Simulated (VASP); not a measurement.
# NbBiF3 at 2 levels of theory: results, times and hardware

The system is a crystal of composition NbBiF3. A run at the r²SCAN level (5 atoms, 9×9×9 k mesh) finished in 4.5 min in VASP, with 1 MPI rank on an Intel Xeon.

Cell: 5 atoms, space group Pm-3m, edges of 3.966 Å, angles of 90°, 12.47 Å³ per atom. Single points, run with VASP 6.6.1. Settings: no spin polarisation.
- RPBE (plane waves to 600 eV with PAW (Bi_d, F, Nb_sv); 5×5×5 mesh): 12 s with 1 MPI rank on an Intel Xeon Platinum 8488C (Sapphire Rapids); no gap, pressure 90.9 GPa
- r²SCAN (plane waves to 660 eV with PAW (Bi_d, F, Nb_sv); 9×9×9 mesh): 4.5 min with 1 MPI rank on an Intel Xeon; no gap, pressure 84.9 GPa

No cost ratio is given, since the runs differ in hardware and settings. The time of r²SCAN includes a first step with PBE, which took 69 s.

Each step of the r²SCAN run was launched with `mpirun -np 1 vasp_std > vasp.out`.

Times are wall-clock times, each measured once on a shared host, where other jobs can slow it. The results hold for the settings shown, and need not be converged.
